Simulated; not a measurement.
# B2NH5: results and run times by method

B2NH5 has 8 atoms, and is taken here with a charge of +1 and with spin multiplicity 2. A run at the MP2/def2-TZVP level (123 basis functions) finished in 2.7 s, on 1 thread of an Arm Neoverse V1. Every run below took under a minute.

Neighbour distances: B–N 1.39 Å, N–H 1.02 Å, B–H 1.21 to 1.30 Å. Single points, run with an electronic-structure code. Settings: def2-TZVP (123 functions); unrestricted. Each one ran with 1 thread of an Arm Neoverse V1.
- PBE: 3.6 s; energy −106.98419 hartree
- HF: 1.3 s; energy −106.42664 hartree
- B3LYP: 4.2 s; energy −107.15554 hartree
- ωB97M-V: 14 s; energy −107.07233 hartree
- MP2 (3 frozen orbitals): 2.7 s; energy −106.81435 hartree, correlation energy −0.38770 hartree

No ratio to PBE is drawn for B3LYP, ωB97M-V or MP2, because of searches for a lower state.

The MP2 run was launched with `dft run in.yaml --threads 1 --pin off --max-ram 3480MiB --events-out events.jsonl --progress --plain --runs-dir runs`.

Each time is the wall time of a single run on a shared host, where other jobs can slow it. The times of the program are those of a development build of December 2026. Unless noted, its times include a search for a lower state from other starts. Results belong to these settings; their convergence is not shown here.
